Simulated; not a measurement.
Zn4O4 at 3 levels of theory: results, times and hardware

Zn4O4 has 8 atoms, and is taken here as neutral and with spin multiplicity 1. A run at the PBE0-D4/def2-TZVPD level (364 basis functions) finished in 34 s, on 4 threads of an Arm Neoverse V1. Every run below took under a minute.

Neighbour distances: Zn–Zn 2.53 to 2.79 Å, Zn–O 1.78 to 2.29 Å. Single points, computed with an electronic-structure code. Settings: def2-TZVPD (364 functions); no search from other starts. Hardware for each run: 4 threads of an Arm Neoverse V1.

Method        Energy (hartree)  HOMO–LUMO gap (eV)  Wall time  Notes
PBE-D4        −7417.33841       1.24                12 s       started from an earlier run
CAM-B3LYP-D4  −7419.04124       5.60                43 s       started from an earlier run
PBE0-D4       −7417.36546       3.36                34 s

No ratio to PBE-D4 is drawn for CAM-B3LYP-D4 or PBE0-D4, because of different settings or a start from an earlier run.

The PBE0-D4 run was launched with:
    dft run in.yaml --threads 4 --pin off --events-out ev --progress --plain --max-ram 6963MiB

Times are wall-clock times, each measured once on a host shared with other jobs, which makes it rough. The times of the program are those of a development build of December 2026. The results hold for the settings shown, and need not be converged.
